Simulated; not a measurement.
The cost of calculations on C4H5N

C4H5N has 10 atoms, and is taken here with a charge of +1 and with spin multiplicity 2. A run at the CCSD(T)/def2-TZVPP level (225 basis functions) finished in 15 s, on one NVIDIA H100 GPU and 2 threads of an AMD EPYC 7R13 (Zen 3). Every run below took under five minutes.

Neighbour distances: C–N 1.15 Å, C–C 1.43 to 1.51 Å, C–H 1.08 Å. Single points, computed with an electronic-structure code. Settings: def2-SVP (95 functions); unrestricted. Hardware for each run: 1 thread of an Arm Neoverse V1.

Method    Energy (hartree)  Correlation energy (hartree)  Wall time  Notes
PBE       −209.32369        –                             21 s
SVWN5     −207.69705        –                             12 s
r²SCAN    −209.46004        –                             46 s
HF        −208.26519        –                             15 s
B3LYP     −209.58785        –                             24 s
PBE0      −209.33627        –                             27 s
ωB97M-V   −209.49018        –                             3.1 min
PBE-QIDH  −209.23880        –                             23 s       5 frozen orbitals
MP2       −208.90853        −0.64334                      15 s       5 frozen orbitals
RPA@PBE   −209.29046        −1.06979                      40 s       5 frozen orbitals
CCSD(T)   −208.98626        −0.72108                      3.4 min    5 frozen orbitals

No ratio to PBE is drawn for the higher levels, because of different settings or searches for a lower state. MP2 gives 89 % of the correlation energy of CCSD(T).

Neighbour distances: C–N 1.15 Å, C–C 1.43 to 1.51 Å, C–H 1.08 Å. Single points, run with an electronic-structure code. Settings: unrestricted.

Method   Basis                       Energy (hartree)  Correlation energy (hartree)  Wall time  Hardware                                            Notes
PBE-D4   def2-TZVPP (225 functions)  −209.56440        –                             19 s       2 threads, AMD EPYC 7R13 (Zen 3)
MP2      def2-QZVPP (435 functions)  −209.34250        −0.82746                      20 s       1 × NVIDIA H100 + 2 threads, AMD EPYC 7R13 (Zen 3)  5 frozen orbitals
CCSD(T)  def2-TZVPP (225 functions)  −209.36488        −0.85879                      15 s       1 × NVIDIA H100 + 2 threads, AMD EPYC 7R13 (Zen 3)  5 frozen orbitals

No ratio to PBE-D4/def2-TZVPP is drawn for MP2/def2-QZVPP or CCSD(T)/def2-TZVPP, since the runs differ in hardware and settings. A busy host probably lengthened the run of PBE-D4/def2-TZVPP.

The CCSD(T)/def2-TZVPP run was launched with:
    dft run in.yaml --threads 2 --pin off --events-out ev --progress --plain --max-ram 22528MiB --backend cuda --devices 0, --max-vram 18GiB

Each time is the wall time of a single run on a host shared with other jobs, which makes it rough. Other jobs may have used the GPU too. The times of the program are those of a development build of December 2026. Unless noted, its times include a search for a lower state from other starts. The results hold for the settings shown, and need not be converged.
